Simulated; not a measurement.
# How long does r²SCAN take for Ti2C5?

The system is a crystal of composition Ti2C5. A run at the r²SCAN level (7 atoms, 12×8×6 k mesh) needed 80 s, on 1 thread of an Intel Xeon Platinum 8259CL (Cascade Lake). Every run below took under ten minutes.

Cell: 7 atoms, space group C2/m, edges of 2.636, 4.339 and 6.403 Å, angles of 99.9°, 101.9° and 90°, 10.08 Å³ per atom. Single points with forces and stress, computed with an electronic-structure code. Settings: a 12×8×6 k mesh; no spin polarisation. Each one ran with 1 thread of an Intel Xeon Platinum 8259CL (Cascade Lake).

| Method | Basis | Gap (eV) | Pressure (GPa) | Largest force (eV/Å) | Wall time | Notes |
| --- | --- | --- | --- | --- | --- | --- |
| PBE | PAW, 420 eV | none | 0.0 | 0.002 | 5.2 min | also bands on a path, DOS, Bader charges, populations and fields on a grid |
| r²SCAN | PAW, 500 eV | none | −2.6 | 0.162 | 80 s |  |

No ratio is drawn from the two times, since the runs differ in settings.

The r²SCAN run was launched with `dft run input.yaml --threads 1 --pin off --max-ram 2560MiB --backend cpu --events-out ev --progress --plain --runs-dir out`.

Each time is the wall time of a single run on a host shared with other jobs, which makes it rough. The program was a development build of December 2026, and later builds may differ in speed. The results hold for the settings shown, and need not be converged.
